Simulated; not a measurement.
# MgSi64: results and run times by method

The system is a supercell of composition MgSi64 with a charge of +3 per cell. A run at the HSE06 level (65 atoms, 1×1×1 shifted k mesh) needed 36 s, on one NVIDIA GB300 GPU and 8 threads of an Arm Neoverse V2. Every run below took under a minute.

Cell: 65 atoms, edges of 10.866 Å, angles of 90°, 19.74 Å³ per atom. Single points with forces, populations and analysis of states, computed with an electronic-structure code. Settings: a 1×1×1 shifted k mesh; spin-polarised; symmetry off. Hardware for each run: one NVIDIA GB300 GPU and 8 threads of an Arm Neoverse V2.
- r²SCAN (plane waves to 500 eV with PAW): 8.4 s; gap 0.08 eV, largest force 0.080 eV/Å, net moment 0.96 μB
- HSE06 (plane waves to 420 eV with PAW): 36 s; largest force 0.104 eV/Å

No ratio is drawn from the two times, since the runs differ in settings. At one k point in this cell, the results of HSE06 may be off.

The HSE06 run was launched with `dft run in.yaml --threads 8 --pin off --max-ram 118750MiB --runs-dir r --events-out ev --progress --plain --backend cuda --devices 0,`.

Times are wall-clock times, each measured once on a shared host, where other jobs can slow it. Other jobs may have used the GPU too. The program was a development build of December 2026, and later builds may differ in speed. With spin, its times can include a search for a lower state. Gaps lie between the cell's highest filled and lowest empty level on the k mesh. Results belong to these settings; their convergence is not shown here.
